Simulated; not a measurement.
# The cost of calculations on TiGa2

The system is a crystal of composition TiGa2. A run at the r²SCAN level (6 atoms, 8×8×8 k mesh) took 73 s, on 1 thread of an AMD EPYC 7R43 (Zen 3). Every run below took under five minutes.

Cell: 6 atoms, space group Cmmm, edges of 6.440, 6.440 and 3.985 Å, angles of 90°, 90° and 144.8°, 15.86 Å³ per atom. Single points with forces and stress, run with an electronic-structure code. Settings: an 8×8×8 k mesh; no spin polarisation. Hardware for each run: 1 thread of an AMD EPYC 7R43 (Zen 3).
- PBE (plane waves to 420 eV with PAW; also bands on a path, DOS, Bader charges and populations): 3.1 min; no gap, pressure 0.0 GPa, largest force 0.003 eV/Å
- r²SCAN (plane waves to 500 eV with PAW): 73 s; no gap, pressure −3.1 GPa, largest force 0.043 eV/Å

No cost ratio is given, since the runs differ in settings.

The r²SCAN run was launched with `dft run input.yaml --threads 1 --pin off --max-ram 2560MiB --backend cpu --events-out ev --progress --plain --runs-dir out`.

Times are wall-clock times, each measured once on a host shared with other jobs, which makes it rough. The times of the program are those of a development build of December 2026. The results hold for the settings shown, and need not be converged.
